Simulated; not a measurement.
How long does CCSD(T) take for Na7?

Na7 has 7 atoms, and is taken here with a charge of +1 and with spin multiplicity 1. A run at the CCSD(T)/def2-SVP level (105 basis functions) took 35 s, on 4 threads of an Arm Neoverse N1, building on an earlier run. Every run below took under a minute.

Neighbour distances: Na–Na 3.38 to 4.08 Å. Single points, run with an electronic-structure code. Settings: no search from other starts; started from an earlier run. Hardware for each run: 4 threads of an Arm Neoverse N1.

Method   Basis                      Energy (hartree)  Correlation energy (hartree)  HOMO–LUMO gap (eV)  Wall time  Notes
BLYP     def2-TZVP (224 functions)  −1135.93969       –                             0.99                7.5 s
PBE      def2-TZVP (224 functions)  −1135.14118       –                             0.97                7.5 s      also forces
r²SCAN   def2-TZVP (224 functions)  −1135.71785       –                             1.10                16 s
PBE0     def2-TZVP (224 functions)  −1135.23784       –                             1.89                12 s
ωB97X-V  def2-TZVP (224 functions)  −1135.67960       –                             4.54                31 s
B2PLYP   def2-TZVP (224 functions)  −1135.44956       –                             –                   15 s       7 frozen orbitals
MP2      def2-TZVP (224 functions)  −1134.10279       −1.22778                      –                   9.0 s      7 frozen orbitals
CCSD(T)  def2-SVP (105 functions)   −1132.57131       −0.10660                      –                   35 s       7 frozen orbitals

No ratio to PBE/def2-TZVP is drawn for the higher levels, since the runs differ in settings.

The CCSD(T)/def2-SVP run was launched with:
    dft run in.yaml --threads 4 --pin off --events-out ev --progress --plain --max-ram 4787MiB

Each time is the wall time of a single run on a shared host, where other jobs can slow it. The program was a development build of December 2026, and later builds may differ in speed. The results hold for the settings shown, and need not be converged.
